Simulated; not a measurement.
# Timings for C3H6BBrO2: HF and r²SCAN

C3H6BBrO2 (SMILES BrC1COBOC1) has 13 atoms, and is taken here as neutral and with spin multiplicity 1. A run at the r²SCAN-D4/def2-SVP level (146 basis functions) needed 2.4 s, on 4 threads of an Arm Neoverse V1.

Neighbour distances include: C–Br 1.96 Å, C–O 1.41 Å, B–O 1.35 Å, C–C 1.52 Å. Single points, run with an electronic-structure code. Each one ran with 4 threads of an Arm Neoverse V1.
- r²SCAN-D4 (def2-SVP, 146 functions; no search from other starts): 2.4 s; energy −2866.77127 hartree
- HF (STO-3G, 54 functions): 0.26 s; energy −2832.57186 hartree

No ratio is drawn from the two times, since the runs differ in settings.

The r²SCAN-D4/def2-SVP run was launched with `dft run input.yaml --threads 4 --pin off --max-ram 7830MiB --events-out events.jsonl --progress --plain --runs-dir runs`.

Each time is the wall time of a single run on a shared host, where other jobs can slow it. The times of the program are those of a development build of December 2026. Unless noted, its times include a search for a lower state from other starts. The results hold for the settings shown, and need not be converged.
